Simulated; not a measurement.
# CH5LiSSi: results and run times by method

CH5LiSSi has 9 atoms, and is taken here as neutral and with spin multiplicity 1. A geometry optimisation at the PBE0-D4/def2-TZVP level (149 basis functions) finished in 52 s, on 2 threads of an Intel Xeon 6975P-C (Granite Rapids).

Neighbour distances at the start include: Si–S 2.42 Å, Si–C 2.05 Å, Li–S 2.27 Å, Li–Si 2.73 Å. Geometry optimisation, run with an electronic-structure code. Settings: def2-TZVP (149 functions). PBE0-D4 took 52 s on 2 threads of an Intel Xeon 6975P-C (Granite Rapids). Result: energy −736.05013 hartree, dipole 6.19 D.

Neighbour distances at the start include: Si–S 2.28 Å, Si–C 1.79 Å, Li–S 2.40 Å, Li–Si 2.65 Å. Geometry optimisation, run with an electronic-structure code. Settings: def2-SVP (84 functions). PBE-D4 took 25 s on 2 threads of an Intel Xeon 6975P-C (Granite Rapids). Result: energy −735.68751 hartree, dipole 6.07 D.

The PBE0-D4/def2-TZVP run was launched with `dft run in.yaml --threads 2 --pin off --events-out ev --progress --plain --max-ram 4352MiB`.

Each time is the wall time of a single run on a host shared with other jobs, which makes it rough. The times of the program are those of a development build of December 2026. Unless noted, its times include a search for a lower state from other starts. Results belong to these settings; their convergence is not shown here.
